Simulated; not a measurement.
Timings for Al2Sb2: PBE, PBE0 and more

Al2Sb2 has 4 atoms, and is taken here as neutral and with spin multiplicity 5, which need not be its ground state. A run at the PBE0-D4/def2-TZVP level (174 basis functions) took 5.5 s, on 4 threads of an Arm Neoverse V1, building on an earlier run.

Neighbour distances: Al–Sb 2.65 Å. Single points, run with an electronic-structure code. Settings: unrestricted; no search from other starts. Hardware for each run: 4 threads of an Arm Neoverse V1.

Method     Basis                      Energy (hartree)  Wall time  Notes
LDA        def2-TZVP (174 functions)  −962.57025        1.4 s      core potential; started from an earlier run
PBE-D4     def2-TZVP (174 functions)  −965.12051        2.9 s      core potential; started from an earlier run
r²SCAN-D4  def2-TZVP (174 functions)  −965.52188        8.0 s      core potential; started from an earlier run
HF         STO-3G (72 functions)      −12980.75707      2.2 s
BHLYP-D4   def2-TZVP (174 functions)  −965.25811        9.0 s      core potential; started from an earlier run
PBE0-D4    def2-TZVP (174 functions)  −965.17880        5.5 s      core potential; started from an earlier run

No ratio to PBE-D4/def2-TZVP is drawn for r²SCAN-D4/def2-TZVP, BHLYP-D4/def2-TZVP or PBE0-D4/def2-TZVP, because of a start from an earlier run.

The PBE0-D4/def2-TZVP run was launched with:
    dft run in.yaml --threads 4 --pin off --events-out ev --progress --plain --max-ram 4787MiB

Times are wall-clock times, each measured once on a host shared with other jobs, which makes it rough. The program was a development build of December 2026, and later builds may differ in speed. Results belong to these settings; their convergence is not shown here.
